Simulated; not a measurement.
# Timings for Li12F12: PBE, RPA@PBE and more

Li12F12 has 24 atoms, and is taken here as neutral and with spin multiplicity 1. A run at the RPA@PBE/def2-SVP level (276 basis functions) finished in 33 s, on 4 threads of an Arm Neoverse V1, building on an earlier run. Every run below took under five minutes.

Neighbour distances: Li–F 1.78 to 1.91 Å, Li–Li 2.54 to 3.00 Å. Single points, run with an electronic-structure code. Each one ran with 4 threads of an Arm Neoverse V1.

| Method | Basis | Energy (hartree) | Correlation energy (hartree) | HOMO–LUMO gap (eV) | Wall time | Notes |
| --- | --- | --- | --- | --- | --- | --- |
| PBE-D4 | def2-SVP (276 functions) | −1287.74542 | – | 6.65 | 14 s | no search from other starts; started from an earlier run |
| r²SCAN-D4 | def2-TZVP (540 functions) | −1290.08531 | – | 7.90 | 40 s | no search from other starts; started from an earlier run; also forces |
| HF | 6-31G (216 functions) | −1284.35275 | – | 16.10 | 6.5 s | no search from other starts |
| B3LYP-D4 | 6-31G (216 functions) | −1290.18051 | – | 8.76 | 16 s | no search from other starts |
| PBE0-D4 | def2-SVP (276 functions) | −1287.80165 | – | 9.22 | 16 s | no search from other starts; started from an earlier run |
| B2GP-PLYP | cc-pVDZ (336 functions) | −1288.96629 | – | – | 2.7 min | 12 frozen orbitals; also forces |
| MP2 | def2-SVP (276 functions) | −1285.91129 | −2.49368 | – | 19 s | 12 frozen orbitals; no search from other starts; started from an earlier run |
| RPA@PBE | def2-SVP (276 functions) | −1286.86124 | −3.58806 | – | 33 s | 12 frozen orbitals; no search from other starts; started from an earlier run |

With matching settings and hardware, B3LYP-D4/6-31G took about 2.5 times as long as HF/6-31G. No ratio to HF/6-31G is drawn for the other higher levels, since the runs differ in settings.

The RPA@PBE/def2-SVP run was launched with `dft run in.yaml --threads 4 --pin off --events-out ev --progress --plain --max-ram 6963MiB`.

Each time is the wall time of a single run on a host shared with other jobs, which makes it rough. The times of the program are those of a development build of December 2026. Unless noted, its times include a search for a lower state from other starts. Results belong to these settings; their convergence is not shown here.
